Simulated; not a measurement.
The cost of calculations on C2H5ClSi

C2H5ClSi (SMILES C=C[SiH2]Cl) has 9 atoms, and is taken here as neutral and with spin multiplicity 3, which need not be its ground state. A run at the PBE0/def2-TZVPD level (208 basis functions) finished in 19 s, on 2 threads of an Intel Xeon at 2.5 GHz (Skylake/Cascade Lake). Every run below took under a minute.

Neighbour distances include: Si–Cl 2.09 Å, Si–C 1.85 Å, C–C 1.34 Å, Si–H 1.48 Å. Single point, run with an electronic-structure code. Settings: def2-TZVPD (208 functions); unrestricted. PBE0 took 19 s on 2 threads of an Intel Xeon at 2.5 GHz (Skylake/Cascade Lake). Result: energy −828.46638 hartree.

Another geometry was used too. Neighbour distances include: Si–Cl 2.02 Å, Si–C 1.88 Å, C–C 1.33 Å, Si–H 1.46 Å. Single point, computed with an electronic-structure code. Settings: def2-SVP (89 functions); unrestricted; no search from other starts. r²SCAN-D4 took 6.3 s on 2 threads of an Intel Xeon at 2.5 GHz (Skylake/Cascade Lake). Result: energy −828.38101 hartree.

The PBE0/def2-TZVPD run was launched with:
    dft run input.yaml --threads 2 --pin off --max-ram 4350MiB --events-out events.jsonl --progress --plain --runs-dir runs

Each time is the wall time of a single run on a host shared with other jobs, which makes it rough. The program was a development build of December 2026, and later builds may differ in speed. Unless noted, its times include a search for a lower state from other starts. Results belong to these settings; their convergence is not shown here.
